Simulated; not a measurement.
# How long does r²SCAN take for Cu14In?

The system is a supercell of composition Cu14In. A run at the r²SCAN level (15 atoms, 4×4×4 k mesh) finished in 53 s, on 8 threads of an Arm Neoverse V2. Every run below took under a minute.

Cell: 15 atoms, edges of 6.288 Å, angles of 109.5°, 12.76 Å³ per atom. Single points with forces, run with an electronic-structure code. Settings: a 4×4×4 k mesh; no spin polarisation. Each one ran with 8 threads of an Arm Neoverse V2.

| Method | Basis | Gap (eV) | Largest force (eV/Å) | Wall time |
| --- | --- | --- | --- | --- |
| LDA | PAW (an earlier set), 420 eV | none | 0.131 | 30 s |
| PBEsol | PAW (an earlier set), 420 eV | none | 0.074 | 33 s |
| r²SCAN | PAW (an earlier set), 500 eV | none | 0.063 | 53 s |

No ratio to LDA is drawn for r²SCAN, since the runs differ in settings.

The r²SCAN run was launched with `dft run input.yaml --threads 8 --pin off --max-ram 19783MiB --backend cpu --events-out ev --progress --plain --runs-dir out`.

Times are wall-clock times, each measured once on a shared host, where other jobs can slow it. The program was a development build of December 2026, and later builds may differ in speed. Results belong to these settings; their convergence is not shown here.
